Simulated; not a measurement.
How long does HSE06 take for B32As33?

The system is a supercell of composition B32As33 with a charge of +1 per cell. A run at the HSE06 level (65 atoms, 1×1×1 shifted k mesh) needed 26 s, on one NVIDIA GB300 GPU and 8 threads of an Arm Neoverse V2. Every run below took under a minute.

Cell: 65 atoms, edges of 9.536 Å, angles of 90°, 13.34 Å³ per atom. Single point with forces, populations and analysis of states, run with an electronic-structure code. Settings: plane waves to 420 eV with PAW; a 1×1×1 shifted k mesh; no spin polarisation; symmetry off. HSE06 took 26 s on one NVIDIA GB300 GPU and 8 threads of an Arm Neoverse V2. Result: largest force 0.387 eV/Å.

At one k point in this cell, the results of HSE06 may be off.

Starting cell: 65 atoms, edges of 9.536 Å, angles of 90°, 13.34 Å³ per atom. Its atoms' positions may differ from those above. Relaxation of the atoms, run with an electronic-structure code. Further output: populations. Settings: plane waves to 420 eV with PAW; a 1×1×1 shifted k mesh; no spin polarisation; symmetry off. PBEsol took 12 s on one NVIDIA GB300 GPU and 8 threads of an Arm Neoverse V2. Result: gap 1.41 eV.

The HSE06 run was launched with:
    dft run in.yaml --threads 8 --pin off --max-ram 118750MiB --runs-dir r --events-out ev --progress --plain --backend cuda --devices 0,

Times are wall-clock times, each measured once on a shared host, where other jobs can slow it. Other jobs may have used the GPU too. The times of the program are those of a development build of December 2026. Gaps lie between the cell's highest filled and lowest empty level on the k mesh. Results belong to these settings; their convergence is not shown here.
